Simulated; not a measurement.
# What HF and r²SCAN cost for C2H8O2Sn

C2H8O2Sn (SMILES CC[O][SnH-][OH2+]) has 13 atoms, and is taken here as neutral and with spin multiplicity 1. A run at the r²SCAN-D4/def2-SVP level (122 basis functions) needed 2.1 s, on 2 threads of an Arm Neoverse V2. Every run below took under ten seconds.

Neighbour distances include: Sn–O 2.12 to 2.49 Å, C–O 1.39 Å, C–C 1.52 Å, Sn–H 1.93 Å. Single points, computed with an electronic-structure code. Each run used 2 threads of an Arm Neoverse V2.

| Method | Basis | Energy (hartree) | Wall time | Notes |
| --- | --- | --- | --- | --- |
| r²SCAN-D4 | def2-SVP (122 functions) | −445.54837 | 2.1 s | no search from other starts; core potential |
| HF | STO-3G (55 functions) | −6190.37583 | 0.42 s |  |

No ratio is drawn from the two times, since the runs differ in settings.

The r²SCAN-D4/def2-SVP run was launched with `dft run input.yaml --threads 2 --pin off --max-ram 4350MiB --events-out events.jsonl --progress --plain --runs-dir runs`.

Each time is the wall time of a single run on a host shared with other jobs, which makes it rough. The program was a development build of December 2026, and later builds may differ in speed. Unless noted, its times include a search for a lower state from other starts. Results belong to these settings; their convergence is not shown here.
